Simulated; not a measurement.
The cost of calculations on C2H10InOP

C2H10InOP (SMILES [CH3][In-]([CH3])([OH])[PH3+]) has 15 atoms, and is taken here as neutral and with spin multiplicity 1. A run at the CCSD(T)/def2-SVP level (136 basis functions) needed 25 s, on 4 threads of an Arm Neoverse V2.

Neighbour distances include: In–P 2.85 Å, In–O 2.04 Å, In–C 2.15 Å, P–H 1.41 to 1.42 Å. Single points, computed with an electronic-structure code. Settings: core potential. Each run used 4 threads of an Arm Neoverse V2.

Method     Basis                       Energy (hartree)  Correlation energy (hartree)  HOMO–LUMO gap (eV)  Dipole (D)  Wall time  Notes
LDA        def2-TZVPP (325 functions)  −686.09660        –                             4.95                –           2.2 s
BLYP-D4    def2-TZVPP (325 functions)  −688.92886        –                             4.87                –           4.0 s
B97M-V     def2-TZVPP (325 functions)  −688.91592        –                             5.39                –           18 s
r²SCAN-D4  def2-TZVPP (325 functions)  −688.98291        –                             5.55                2.43        8.5 s      also forces
HSE06-D4   def2-TZVPP (325 functions)  −688.69941        –                             6.35                –           6.5 s
PBE0-D4    def2-TZVPP (325 functions)  −688.71763        –                             7.10                –           6.0 s
ωB97X-V    def2-TZVPP (325 functions)  −688.90307        –                             11.04               –           15 s
PBE-QIDH   def2-TZVPP (325 functions)  −688.40178        –                             –                   –           12 s       12 frozen orbitals
MP2        def2-TZVPP (325 functions)  −687.52766        −1.08334                      –                   –           8.0 s      12 frozen orbitals
RPA@PBE    def2-TZVPP (325 functions)  −688.12406        −1.75324                      –                   –           13 s       12 frozen orbitals
CCSD(T)    def2-SVP (136 functions)    −686.93632        −0.80866                      –                   –           25 s       12 frozen orbitals

At the same numerical settings on the same kind of machine, PBE-QIDH/def2-TZVPP took about 5.2 times as long as LDA/def2-TZVPP, MP2/def2-TZVPP about 3.6 times and RPA@PBE/def2-TZVPP about 5.9 times. No ratio to LDA/def2-TZVPP is drawn for r²SCAN-D4/def2-TZVPP or CCSD(T)/def2-SVP, since the runs differ in settings.

The CCSD(T)/def2-SVP run was launched with:
    dft run in.yaml --threads 4 --pin off --events-out ev --progress --plain --max-ram 11315MiB

Times are wall-clock times, each measured once on a shared host, where other jobs can slow it. The times of the program are those of a development build of December 2026. Unless noted, its times include a search for a lower state from other starts. The results hold for the settings shown, and need not be converged.
